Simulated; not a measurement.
# How long does r²SCAN take for SnGeNH5F?

SnGeNH5F has 9 atoms, and is taken here with a charge of +1 and with spin multiplicity 1. A run at the r²SCAN-D4/def2-SVP level (111 basis functions) finished in 1.4 s, on 2 threads of an Intel Xeon Platinum 8375C (Ice Lake). Every run below took under ten seconds.

Neighbour distances: Ge–F 1.85 Å, Ge–N 1.95 Å, Sn–H 1.96 Å, N–H 1.02 Å. No bond of normal length joins GeNH2F, SnH, H and H, which come within 0.88 Å. Single points, computed with an electronic-structure code. Hardware for each run: 2 threads of an Intel Xeon Platinum 8375C (Ice Lake).

| Method | Basis | Energy (hartree) | HOMO–LUMO gap (eV) | Wall time | Notes |
| --- | --- | --- | --- | --- | --- |
| r²SCAN-D4 | def2-SVP (111 functions) | −2448.24769 | 2.27 | 1.4 s | no search from other starts; core potential |
| HF | STO-3G (60 functions) | −8169.46370 | – | 0.64 s |  |

No ratio is drawn from the two times, since the runs differ in settings.

The r²SCAN-D4/def2-SVP run was launched with `dft run input.yaml --threads 2 --pin off --max-ram 4350MiB --events-out events.jsonl --progress --plain --runs-dir runs`.

Each time is the wall time of a single run on a shared host, where other jobs can slow it. The times of the program are those of a development build of December 2026. Unless noted, its times include a search for a lower state from other starts. The results hold for the settings shown, and need not be converged.
